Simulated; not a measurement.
# Sc3 at 8 levels of theory: results, times and hardware

Sc3 has 3 atoms, and is taken here with a charge of −1 and with spin multiplicity 5, which need not be its ground state. A run at the RPA@PBE/def2-TZVPD level (144 basis functions) finished in 7.5 s, on 4 threads of an Arm Neoverse V1, building on an earlier run. Every run below took under five minutes.

Neighbour distances: Sc–Sc 2.91 Å. Single points, run with an electronic-structure code. Settings: def2-TZVPD (144 functions); unrestricted; no search from other starts; started from an earlier run. Hardware for each run: 4 threads of an Arm Neoverse V1.

| Method | Energy (hartree) | Correlation energy (hartree) | Wall time | Notes |
| --- | --- | --- | --- | --- |
| PBE-D4 | −2281.31960 | – | 13 s |  |
| revPBE-D4 | −2281.68431 | – | 12 s |  |
| B97M-V | −2281.37923 | – | 70 s |  |
| r²SCAN-D4 | −2281.86296 | – | 31 s |  |
| LC-ωPBE | −2281.39834 | – | 78 s |  |
| PBE0-D4 | −2281.38528 | – | 10 s |  |
| ωB97X-V | −2281.57450 | – | 2.9 min |  |
| RPA@PBE | −2280.38066 | −1.38615 | 7.5 s | 15 frozen orbitals |

No ratio to PBE-D4 is drawn for the higher levels, because of a start from an earlier run. The highest filled level lies above zero in at least one run, where the extra charge is then held only by the finite basis. ⟨S²⟩ of the unrestricted determinant reaches 7.63, against 6.00 for a pure spin state.

The RPA@PBE run was launched with `dft run in.yaml --threads 4 --pin off --events-out ev --progress --plain --max-ram 3916MiB`.

Times are wall-clock times, each measured once on a shared host, where other jobs can slow it. The program was a development build of December 2026, and later builds may differ in speed. The results hold for the settings shown, and need not be converged.
